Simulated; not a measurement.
# Rb2PtS2 at 5 levels of theory: results, times and hardware

The system is a crystal of composition Rb2PtS2. A run at the HSE06 level (5 atoms, 4×4×4 k mesh) needed 52 s, on one NVIDIA H100 GPU and 2 threads of an AMD EPYC 7R13 (Zen 3). Every run below took under five minutes.

Cell: 5 atoms, space group Immm, edges of 6.416 Å, angles of 147°, 110.3° and 79.3°, 26.43 Å³ per atom. Single points with forces, stress and bands on a path, run with an electronic-structure code. Settings: no spin polarisation.

| Method | Basis | k mesh | Gap (eV) | Pressure (GPa) | Largest force (eV/Å) | Wall time | Hardware | Notes |
| --- | --- | --- | --- | --- | --- | --- | --- | --- |
| PBE | PAW, 420 eV | 8×8×8 | 1.22 | 1.2 | 0.046 | 13 s | 2 threads, AMD EPYC 7R13 (Zen 3) |  |
| r²SCAN | PAW, 500 eV | 8×8×8 | 1.51 | 0.0 | 0.002 | 23 s | 2 threads, AMD EPYC 7R13 (Zen 3) | also fields on a grid |
| HSE06 | PAW, 420 eV | 4×4×4 | 2.42 | −0.1 | 0.134 | 52 s | 1 × NVIDIA H100 + 2 threads, AMD EPYC 7R13 (Zen 3) |  |
| PBE0 | PAW, 420 eV | 4×4×4 | 3.15 | −0.1 | 0.118 | 78 s | 1 × NVIDIA H100 + 2 threads, AMD EPYC 7R13 (Zen 3) |  |

No ratio to PBE is drawn for r²SCAN, HSE06 or PBE0, since the runs differ in hardware or settings.

Starting cell: 5 atoms, space group Immm, edges of 6.487 Å, angles of 147°, 110.7° and 78.9°, 27.24 Å³ per atom. Relaxations of cell and atoms, run with an electronic-structure code. Settings: an 8×8×8 k mesh; no spin polarisation. Hardware for each run: 2 threads of an AMD EPYC 7R13 (Zen 3).

| Method | Basis | Relaxed volume (Å³/atom) | Gap (eV) | Wall time | Notes |
| --- | --- | --- | --- | --- | --- |
| PBEsol | PAW, 420 eV | 25.60 | 1.17 | 52 s | also fields on a grid |
| r²SCAN | PAW, 500 eV | 26.43 | 1.51 | 77 s |  |

No ratio is drawn from the two times, since the runs differ in settings.

The r²SCAN (relaxation) run was launched with `dft run input.yaml --threads 2 --pin off --max-ram 29491MiB --backend cpu --events-out ev --progress --plain --runs-dir out`.

Each time is the wall time of a single run on a shared host, where other jobs can slow it. Other jobs may have used the GPU too. The program was a development build of December 2026, and later builds may differ in speed. Gaps are read on the k mesh, which can miss the band edges. The results hold for the settings shown, and need not be converged.
